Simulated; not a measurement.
# Timings for C19H21N3S3Si2: PBE and PBE0

C19H21N3S3Si2 (SMILES C[Si](C)(C)C#Cc1cnc(-c2cnc(-c3cnc(C#C[Si](C)(C)C)s3)s2)s1) has 48 atoms, and is taken here as neutral and with spin multiplicity 3, which need not be its ground state. A run at the PBE0-D4/def2-TZVP level (993 basis functions) finished in 28 s, on one NVIDIA H100 GPU and 2 threads of an AMD EPYC 7R13 (Zen 3). Every run below took under a minute.

Neighbour distances include: C–S 1.73 to 1.77 Å, Si–C 1.85 to 1.88 Å, C–N 1.32 to 1.35 Å, C–C 1.23 to 1.44 Å. Single points, computed with an electronic-structure code. Settings: def2-TZVP (993 functions); unrestricted; no search from other starts; density fitting. Each one ran with one NVIDIA H100 GPU and 2 threads of an AMD EPYC 7R13 (Zen 3).

| Method | Energy (hartree) | Wall time | Notes |
| --- | --- | --- | --- |
| PBE-D4 | −2672.92926 | 18 s | started from an earlier run |
| PBE0-D4 | −2673.11625 | 28 s |  |

No ratio is drawn from the two times, since the runs differ in settings.

The PBE0-D4 run was launched with `dft run in.yaml --threads 2 --pin off --events-out ev --progress --plain --max-ram 32768MiB --backend cuda --devices 0, --max-vram 18GiB`.

Times are wall-clock times, each measured once on a shared host, where other jobs can slow it. Other jobs may have used the GPU too. The program was a development build of December 2026, and later builds may differ in speed. Results belong to these settings; their convergence is not shown here.
